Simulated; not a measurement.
# BSiH5O2: results and run times by method

BSiH5O2 (SMILES B[OH+][SiH2][O-]) has 9 atoms, and is taken here as neutral and with spin multiplicity 1. A run at the r²SCAN-D4/def2-SVP level (85 basis functions) finished in 1.3 s, on 2 threads of an Arm Neoverse V1. Every run below took under ten seconds.

Neighbour distances include: Si–O 1.51 to 2.20 Å, B–O 1.32 Å, Si–H 1.46 Å, O–H 0.96 Å. Single points, run with an electronic-structure code. Each one ran with 2 threads of an Arm Neoverse V1.

| Method | Basis | Energy (hartree) | Wall time | Notes |
| --- | --- | --- | --- | --- |
| r²SCAN-D4 | def2-SVP (85 functions) | −467.46332 | 1.3 s | no search from other starts |
| HF | STO-3G (29 functions) | −460.50374 | 0.12 s |  |

No ratio is drawn from the two times, since the runs differ in settings.

The r²SCAN-D4/def2-SVP run was launched with `dft run input.yaml --threads 2 --pin off --max-ram 4350MiB --events-out events.jsonl --progress --plain --runs-dir runs`.

Each time is the wall time of a single run on a shared host, where other jobs can slow it. The program was a development build of December 2026, and later builds may differ in speed. Unless noted, its times include a search for a lower state from other starts. Results belong to these settings; their convergence is not shown here.
